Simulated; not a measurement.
# The cost of calculations on Hf30WO64

The system is a supercell of composition Hf30WO64 with a charge of −2 per cell. A run at the HSE06 level (95 atoms, 1×1×1 k mesh) needed 72 s, on one NVIDIA H100 GPU and 4 threads of an AMD EPYC 7R13 (Zen 3), building on an earlier run. Every run below took under five minutes.

Cell: 95 atoms, edges of 10.589, 11.438 and 10.203 Å, angles of 90°, 90° and 62.4°, 11.53 Å³ per atom. Single points with forces, run with an electronic-structure code. Settings: a 1×1×1 k mesh; no spin polarisation. Each run used one NVIDIA H100 GPU and 4 threads of an AMD EPYC 7R13 (Zen 3).
- PBE (plane waves to 420 eV with PAW (an earlier set); started from an earlier run): 7.2 s; gap 2.79 eV, largest force 0.024 eV/Å
- r²SCAN (plane waves to 500 eV with PAW (an earlier set)): 10 s; gap 3.07 eV, largest force 0.358 eV/Å
- HSE06 (plane waves to 420 eV with PAW (an earlier set); started from an earlier run; also populations and analysis of states): 72 s; gap 4.12 eV, largest force 0.833 eV/Å

No ratio to PBE is drawn for r²SCAN or HSE06, since the runs differ in settings. The gap is 1.33 eV wider with HSE06 than with PBE.

Times are wall-clock times, each measured once on a host shared with other jobs, which makes it rough. Other jobs may have used the GPU too. The program was a development build of December 2026, and later builds may differ in speed. Gaps lie between the cell's highest filled and lowest empty level on the k mesh. The results hold for the settings shown, and need not be converged.
